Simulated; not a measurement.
# Timings for BSiH4O2F: BLYP, CCSD(T) and more

BSiH4O2F (SMILES B[Si](O)(O)F) has 9 atoms, and is taken here as neutral and with spin multiplicity 1. A run at the CCSD(T)/def2-TZVPP level (222 basis functions) took 2.8 min, on 2 threads of an Arm Neoverse V2. Every run below took under five minutes.

Neighbour distances include: Si–F 1.60 Å, Si–O 1.63 to 1.64 Å, B–Si 2.00 Å, O–H 0.96 Å. Single points, run with an electronic-structure code. Each one ran with 2 threads of an Arm Neoverse V2.

| Method | Basis | Energy (hartree) | Correlation energy (hartree) | HOMO–LUMO gap (eV) | Dipole (D) | Wall time | Notes |
| --- | --- | --- | --- | --- | --- | --- | --- |
| BLYP-D4 | def2-TZVPP (222 functions) | −567.27561 | – | 3.67 | – | 3.0 s |  |
| revPBE-D4 | def2-TZVPP (222 functions) | −567.16684 | – | 3.66 | – | 2.5 s |  |
| B97M-V | def2-TZVPP (222 functions) | −567.16635 | – | 4.18 | – | 12 s |  |
| r²SCAN-D4 | def2-TZVPP (222 functions) | −567.15572 | – | 4.24 | 1.39 | 6.0 s | also forces |
| HSE06-D4 | def2-TZVPP (222 functions) | −566.87996 | – | 5.22 | – | 3.7 s |  |
| PBE0-D4 | def2-TZVPP (222 functions) | −566.89954 | – | 6.01 | – | 3.6 s |  |
| r²SCAN0-D4 | def2-TZVPP (222 functions) | −567.11684 | – | 6.41 | – | 6.5 s |  |
| B2PLYP | def2-TZVPP (222 functions) | −567.02234 | – | – | – | 6.5 s | 9 frozen orbitals |
| MP2 | def2-QZVPP (418 functions) | −566.44446 | −1.01935 | – | – | 23 s | 9 frozen orbitals |
| RPA@PBE | def2-TZVPP (222 functions) | −566.82101 | −1.48056 | – | – | 5.5 s | 9 frozen orbitals |
| CCSD(T) | def2-TZVPP (222 functions) | −566.39839 | −0.99633 | – | – | 2.8 min | 9 frozen orbitals |

On like hardware and at like settings, B2PLYP/def2-TZVPP took about 2.2 times as long as BLYP-D4/def2-TZVPP, RPA@PBE/def2-TZVPP about 1.9 times and CCSD(T)/def2-TZVPP about 56 times. No ratio to BLYP-D4/def2-TZVPP is drawn for r²SCAN-D4/def2-TZVPP or MP2/def2-QZVPP, since the runs differ in settings.

The CCSD(T)/def2-TZVPP run was launched with `dft run in.yaml --threads 2 --pin off --events-out ev --progress --plain --max-ram 4352MiB`.

Times are wall-clock times, each measured once on a host shared with other jobs, which makes it rough. The times of the program are those of a development build of December 2026. Unless noted, its times include a search for a lower state from other starts. The results hold for the settings shown, and need not be converged.
